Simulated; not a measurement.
# How long does PBE0 take for GaNH2O?

GaNH2O (SMILES [NH2][Ga+][O-]) has 5 atoms, and is taken here as neutral and with spin multiplicity 3, which need not be its ground state. A run at the PBE0/def2-TZVPD level (149 basis functions) took 58 s, on 1 thread of an AMD EPYC (Zen 3). Every run below took under a minute.

Neighbour distances: Ga–O 1.66 Å, Ga–N 1.83 Å, N–H 1.02 Å. Single point, computed with an electronic-structure code. Settings: def2-TZVPD (149 functions); unrestricted. PBE0 took 58 s on 1 thread of an AMD EPYC (Zen 3). Result: energy −2055.55861 hartree.

Another geometry was used too. Neighbour distances: Ga–O 1.62 Å, Ga–N 1.85 Å, N–H 1.02 Å. Single point, run with an electronic-structure code. Settings: def2-SVP (70 functions); unrestricted; no search from other starts. r²SCAN-D4 took 6.3 s on 1 thread of an AMD EPYC (Zen 3). Result: energy −2055.46568 hartree.

The PBE0/def2-TZVPD run was launched with `dft run input.yaml --threads 1 --pin off --max-ram 2610MiB --events-out events.jsonl --progress --plain --runs-dir runs`.

Times are wall-clock times, each measured once on a host shared with other jobs, which makes it rough. The program was a development build of December 2026, and later builds may differ in speed. Unless noted, its times include a search for a lower state from other starts. The results hold for the settings shown, and need not be converged.
